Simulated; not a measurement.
# Pb5Ge3Se8: results and run times by method

The system is a crystal of composition Pb5Ge3Se8. A run at the r²SCAN level (16 atoms, 6×6×6 k mesh) needed 20 s, on 4 threads of an AMD EPYC 9R45 (Zen 5). Every run below took under a minute.

Cell: 16 atoms, space group R-3m, edges of 8.340, 8.340 and 8.373 Å, angles of 60.1°, 60.1° and 60°, 25.79 Å³ per atom. Single points with forces, stress and bands on a path, computed with an electronic-structure code. Settings: a 6×6×6 k mesh; no spin polarisation. Hardware for each run: 4 threads of an AMD EPYC 9R45 (Zen 5).

| Method | Basis | Gap (eV) | Pressure (GPa) | Largest force (eV/Å) | Wall time |
| --- | --- | --- | --- | --- | --- |
| PBEsol | PAW, 420 eV | none | 0.0 | 0.002 | 41 s |
| r²SCAN | PAW, 500 eV | 0.01 | 2.1 | 0.044 | 20 s |

No ratio is drawn from the two times, since the runs differ in settings.

The r²SCAN run was launched with `dft run input.yaml --threads 4 --pin off --max-ram 10240MiB --backend cpu --events-out ev --progress --plain --runs-dir out`.

Each time is the wall time of a single run on a shared host, where other jobs can slow it. The program was a development build of December 2026, and later builds may differ in speed. Gaps are read on the k mesh, which can miss the band edges. Results belong to these settings; their convergence is not shown here.
